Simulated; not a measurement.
# Timings for GaSnHOCl2: r²SCAN, CCSD(T) and more

GaSnHOCl2 has 6 atoms, and is taken here as neutral and with spin multiplicity 1. A run at the CCSD(T)/def2-SVP level (113 basis functions) finished in 14 s, on 2 threads of an Intel Xeon 6975P-C (Granite Rapids). Every run below took under a minute.

Neighbour distances include: Ga–Sn 3.20 Å, Sn–Cl 2.56 Å, Sn–O 1.96 Å, Ga–Cl 2.18 to 2.62 Å. Single points, run with an electronic-structure code. Settings: core potential. Each one ran with 2 threads of an Intel Xeon 6975P-C (Granite Rapids).
- PBE0 (def2-TZVPD, 251 functions; also forces): 13 s; energy −3134.99535 hartree, HOMO–LUMO gap 5.13 eV, dipole 5.33 D
- MP2 (def2-TZVPP, 227 functions; 24 frozen orbitals): 8.7 s; energy −3132.43333 hartree, correlation energy −1.14577 hartree
- CCSD(T) (def2-SVP, 113 functions; 24 frozen orbitals): 14 s; energy −3131.41814 hartree, correlation energy −0.79796 hartree

No ratio to PBE0/def2-TZVPD is drawn for MP2/def2-TZVPP or CCSD(T)/def2-SVP, since the runs differ in settings.

Another geometry was used too. Neighbour distances include: Ga–Sn 3.23 Å, Sn–Cl 2.46 Å, Sn–O 1.96 Å, Ga–Cl 2.06 to 2.56 Å. Single point, run with an electronic-structure code. Settings: def2-SVP (113 functions); no search from other starts; core potential. r²SCAN-D4 took 1.4 s on 2 threads of an Intel Xeon 6975P-C (Granite Rapids). Result: energy −3134.93957 hartree, HOMO–LUMO gap 3.66 eV.

The CCSD(T)/def2-SVP run was launched with `dft run input.yaml --threads 2 --pin off --max-ram 4350MiB --events-out events.jsonl --progress --plain --runs-dir runs`.

Each time is the wall time of a single run on a shared host, where other jobs can slow it. The program was a development build of December 2026, and later builds may differ in speed. Unless noted, its times include a search for a lower state from other starts. The results hold for the settings shown, and need not be converged.
